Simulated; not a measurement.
# Zn7GaNO7: results and run times by method

The system is a periodic cell of composition Zn7GaNO7. A run at the HSE06 level (96 atoms, 1×1×1 k mesh) took 71 s, on one NVIDIA GB300 GPU and 8 threads of an Arm Neoverse V2. Every run below took under five minutes.

Cell: 96 atoms, space group P1, edges of 9.643, 11.203 and 10.453 Å, angles of 90°, 11.76 Å³ per atom. Single point with forces, populations and analysis of states, run with an electronic-structure code. Settings: plane waves to 420 eV with PAW; a 1×1×1 k mesh; no spin polarisation. HSE06 took 71 s on one NVIDIA GB300 GPU and 8 threads of an Arm Neoverse V2. Result: gap 1.39 eV, largest force 0.428 eV/Å.

Starting cell: 96 atoms, space group P1, edges of 9.673, 11.169 and 10.422 Å, angles of 90°, 11.73 Å³ per atom. Relaxation of the atoms and part of the cell, run with an electronic-structure code. Further output: populations. Settings: plane waves to 420 eV with PAW; a 1×1×1 shifted k mesh; no spin polarisation. PBEsol took 20 s on one NVIDIA GB300 GPU and 8 threads of an Arm Neoverse V2. Result: relaxed volume 11.76 Å³/atom, gap 2.39 eV.

The HSE06 run was launched with `dft run in.yaml --threads 8 --pin off --max-ram 118750MiB --runs-dir r --events-out ev --progress --plain --backend cuda --devices 0,`.

Times are wall-clock times, each measured once on a shared host, where other jobs can slow it. Other jobs may have used the GPU too. The times of the program are those of a development build of December 2026. Gaps are read on the k mesh, which can miss the band edges. The results hold for the settings shown, and need not be converged.
